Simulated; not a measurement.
# The cost of calculations on Ga64NO95

The system is a supercell of composition Ga64NO95 with a charge of +1 per cell. A run at the HSE06 level (160 atoms, 1×1×1 k mesh) took 53 s, on one NVIDIA H100 GPU and 4 threads of an AMD EPYC 7R13 (Zen 3), building on an earlier run.

Cell: 160 atoms, edges of 12.456, 12.333 and 11.754 Å, angles of 90°, 103.7° and 90°, 10.96 Å³ per atom. Single points with forces, run with an electronic-structure code. Settings: no spin polarisation. Each one ran with one NVIDIA H100 GPU and 4 threads of an AMD EPYC 7R13 (Zen 3).

| Method | Basis | k mesh | Gap (eV) | Largest force (eV/Å) | Wall time | Notes |
| --- | --- | --- | --- | --- | --- | --- |
| PBE | PAW (an earlier set), 420 eV | 2×2×2 shifted | 2.61 | 0.036 | 55 s | started from an earlier run; also populations and analysis of states |
| r²SCAN | PAW (an earlier set), 500 eV | 1×1×1 | 2.66 | 0.227 | 8.3 s |  |
| HSE06 | PAW (an earlier set), 420 eV | 1×1×1 | 3.80 | 0.470 | 53 s | started from an earlier run; also populations and analysis of states |

No ratio to PBE is drawn for r²SCAN or HSE06, since the runs differ in settings.

Each time is the wall time of a single run on a shared host, where other jobs can slow it. Other jobs may have used the GPU too. The program was a development build of December 2026, and later builds may differ in speed. Gaps lie between the cell's highest filled and lowest empty level on the k mesh. Results belong to these settings; their convergence is not shown here.
